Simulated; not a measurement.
# Timings for CoBrCl5: PBE, PBE0 and more

CoBrCl5 has 7 atoms, and is taken here with a charge of −3 and with spin multiplicity 3, which need not be its ground state. A run at the PBE0-D4/def2-TZVPD level (335 basis functions) needed 2.8 min, on 4 threads of an Intel Xeon 6975P-C (Granite Rapids), building on an earlier run. Every run below took under five minutes.

Neighbour distances: Co–Br 2.53 Å, Co–Cl 2.34 to 2.51 Å. Single points, computed with an electronic-structure code. Settings: def2-TZVPD (335 functions); unrestricted; no search from other starts; started from an earlier run. Each one ran with 4 threads of an Intel Xeon 6975P-C (Granite Rapids).

| Method | Energy (hartree) | Wall time |
| --- | --- | --- |
| PBE-D4 | −6256.58461 | 21 s |
| r²SCAN-D4 | −6257.95689 | 52 s |
| HF | −6251.42034 | 3.8 min |
| PBE0-D4 | −6256.82998 | 2.8 min |
| r²SCANh-D4 | −6257.92162 | 3.4 min |

No ratio to PBE-D4 is drawn for r²SCAN-D4, PBE0-D4 or r²SCANh-D4, because of a start from an earlier run. The highest filled level lies above zero in at least one run, where the extra charge is then held only by the finite basis. ⟨S²⟩ of the unrestricted determinant reaches 3.02, against 2.00 for a pure spin state.

The PBE0-D4 run was launched with `dft run in.yaml --threads 4 --pin off --events-out ev --progress --plain --max-ram 8704MiB`.

Times are wall-clock times, each measured once on a host shared with other jobs, which makes it rough. The times of the program are those of a development build of December 2026. Results belong to these settings; their convergence is not shown here.
